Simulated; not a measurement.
Timings for LiGa35N36H: PBE, HSE06 and more

The system is a supercell of composition LiGa35N36H. A run at the HSE06 level (73 atoms, 1×1×1 shifted k mesh) finished in 2.3 min, on one NVIDIA H100 GPU and 4 threads of an AMD EPYC 7R13 (Zen 3), building on an earlier run. Every run below took under five minutes.

Cell: 73 atoms, edges of 9.656, 9.656 and 10.487 Å, angles of 90°, 90° and 120°, 11.60 Å³ per atom. Single points with forces, run with an electronic-structure code. Settings: spin-polarised; total moment held. Hardware for each run: one NVIDIA H100 GPU and 4 threads of an AMD EPYC 7R13 (Zen 3).

Method  Basis                         k mesh         Gap (eV)  Largest force (eV/Å)  Net moment (μB)  Wall time  Notes
PBE     PAW (an earlier set), 420 eV  2×2×2 shifted  0.10      0.092                 1.00             54 s       started from an earlier run; also populations, field gradients and analysis of states
r²SCAN  PAW (an earlier set), 500 eV  2×2×2 shifted  0.15      0.473                 1.00             52 s
HSE06   PAW (an earlier set), 420 eV  1×1×1 shifted  0.72      0.447                 1.00             2.3 min    started from an earlier run; also populations, field gradients and analysis of states

No ratio to PBE is drawn for r²SCAN or HSE06, since the runs differ in settings. At one k point in this cell, the results of HSE06 may be off.

Times are wall-clock times, each measured once on a host shared with other jobs, which makes it rough. Other jobs may have used the GPU too. The program was a development build of December 2026, and later builds may differ in speed. With spin, its times can include a search for a lower state. Gaps lie between the cell's highest filled and lowest empty level on the k mesh. The 1×1×1 mesh is coarse, and a denser one would cost more. Results belong to these settings; their convergence is not shown here.
